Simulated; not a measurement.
CaSiO3: results and run times by method

The system is a periodic cell of composition CaSiO3. A run at the r²SCAN level (60 atoms, 3×3×2 k mesh) took 8.4 min, on 1 thread of an Arm Neoverse V1.

Cell: 60 atoms, space group P2_1/c, edges of 7.084, 7.325 and 15.435 Å, angles of 90°, 95.5° and 90°, 13.29 Å³ per atom. Single points with forces, stress, populations and field gradients, computed with an electronic-structure code. Settings: a 3×3×2 k mesh; no spin polarisation. Hardware for each run: 1 thread of an Arm Neoverse V1.

Method  Basis        Gap (eV)  Pressure (GPa)  Largest force (eV/Å)  Wall time  Notes
PBE     PAW, 420 eV  5.05      3.8             0.432                 4.3 min    also fields on a grid
r²SCAN  PAW, 500 eV  5.60      −0.4            0.060                 8.4 min

No cost ratio is given, since the runs differ in settings.

The r²SCAN run was launched with:
    dft run input.yaml --threads 1 --pin off --max-ram 3072MiB --backend cpu --events-out ev --progress --plain --runs-dir out

Each time is the wall time of a single run on a shared host, where other jobs can slow it. The times of the program are those of a development build of December 2026. Gaps are read on the k mesh, which can miss the band edges. The results hold for the settings shown, and need not be converged.
